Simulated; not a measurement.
# Timings for C5H5NS3: HF and r²SCAN

C5H5NS3 (SMILES C=Nc1sc(S)cc1S) has 14 atoms, and is taken here as neutral and with spin multiplicity 1. A run at the r²SCAN-D4/def2-SVP level (163 basis functions) needed 2.8 s, on 4 threads of an Arm Neoverse V1. Every run below took under ten seconds.

Neighbour distances include: C–S 1.73 to 1.76 Å, C–N 1.26 to 1.35 Å, C–C 1.36 to 1.41 Å, S–H 1.33 Å. Single points, computed with an electronic-structure code. Hardware for each run: 4 threads of an Arm Neoverse V1.
- r²SCAN-D4 (def2-SVP, 163 functions; no search from other starts): 2.8 s; energy −1442.05117 hartree
- HF (STO-3G, 62 functions): 0.32 s; energy −1423.13329 hartree

No ratio is drawn from the two times, since the runs differ in settings.

The r²SCAN-D4/def2-SVP run was launched with `dft run input.yaml --threads 4 --pin off --max-ram 7830MiB --events-out events.jsonl --progress --plain --runs-dir runs`.

Each time is the wall time of a single run on a host shared with other jobs, which makes it rough. The times of the program are those of a development build of December 2026. Unless noted, its times include a search for a lower state from other starts. The results hold for the settings shown, and need not be converged.
